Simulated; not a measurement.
# The cost of calculations on C8H20Al2Cl2

C8H20Al2Cl2 has 32 atoms, and is taken here as neutral and with spin multiplicity 1. A run at the MP2/def2-SVP level (284 basis functions) took 28 s, on 4 threads of an Arm Neoverse N1, building on an earlier run. Every run below took under a minute.

Neighbour distances: Al–Cl 2.34 to 2.36 Å, Al–C 1.97 Å, C–C 1.54 Å, C–H 1.11 to 1.12 Å. Single points, run with an electronic-structure code. Settings: no search from other starts. Hardware for each run: 4 threads of an Arm Neoverse N1.

| Method | Basis | Energy (hartree) | Correlation energy (hartree) | HOMO–LUMO gap (eV) | Dipole (D) | Wall time | Notes |
| --- | --- | --- | --- | --- | --- | --- | --- |
| PBE-D4 | def2-SVP (284 functions) | −1720.59777 | – | 5.26 | – | 11 s | started from an earlier run |
| r²SCAN-D4 | def2-TZVP (516 functions) | −1722.20621 | – | 5.75 | 0.19 | 52 s | started from an earlier run; also forces |
| HF | 6-31G (164 functions) | −1717.34379 | – | 13.27 | – | 6.5 s |  |
| B3LYP-D4 | 6-31G (164 functions) | −1722.27069 | – | 6.90 | – | 11 s |  |
| PBE0-D4 | def2-SVP (284 functions) | −1720.79860 | – | 7.32 | – | 26 s | started from an earlier run |
| MP2 | def2-SVP (284 functions) | −1718.52554 | −1.56655 | – | – | 28 s | 28 frozen orbitals; started from an earlier run |

On like hardware and at like settings, B3LYP-D4/6-31G took about 1.6 times as long as HF/6-31G. No ratio to HF/6-31G is drawn for PBE0-D4/def2-SVP or MP2/def2-SVP, since the runs differ in settings.

The MP2/def2-SVP run was launched with `dft run in.yaml --threads 4 --pin off --events-out ev --progress --plain --max-ram 6963MiB`.

Each time is the wall time of a single run on a host shared with other jobs, which makes it rough. The program was a development build of December 2026, and later builds may differ in speed. The results hold for the settings shown, and need not be converged.
